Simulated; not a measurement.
# The cost of calculations on C5H9F

C5H9F has 15 atoms, and is taken here with a charge of +1 and with spin multiplicity 2. A run at the PBE0/def2-SVPD level (195 basis functions) finished in 42 s, on 2 threads of an Intel Xeon at 2.5 GHz (Skylake/Cascade Lake).

Neighbour distances: C–F 1.41 Å, C–C 1.53 to 1.56 Å, C–H 1.09 to 1.10 Å. Single point, run with an electronic-structure code. Settings: def2-SVPD (195 functions); unrestricted. PBE0 took 42 s on 2 threads of an Intel Xeon at 2.5 GHz (Skylake/Cascade Lake). Result: energy −294.86397 hartree.

Another geometry was used too. Neighbour distances: C–F 1.40 Å, C–C 1.51 to 1.54 Å, C–H 1.09 to 1.10 Å. Single point with forces, run with an electronic-structure code. Settings: def2-mTZVPP (164 functions); restricted open-shell. B3LYP took 29 s on 4 threads of an Arm Neoverse V1. Result: energy −295.50417 hartree.

The PBE0/def2-SVPD run was launched with `dft run input.yaml --threads 2 --pin off --max-ram 4350MiB --events-out events.jsonl --progress --plain --runs-dir runs`.

Times are wall-clock times, each measured once on a shared host, where other jobs can slow it. The times of the program are those of a development build of December 2026. Unless noted, its times include a search for a lower state from other starts. The results hold for the settings shown, and need not be converged.
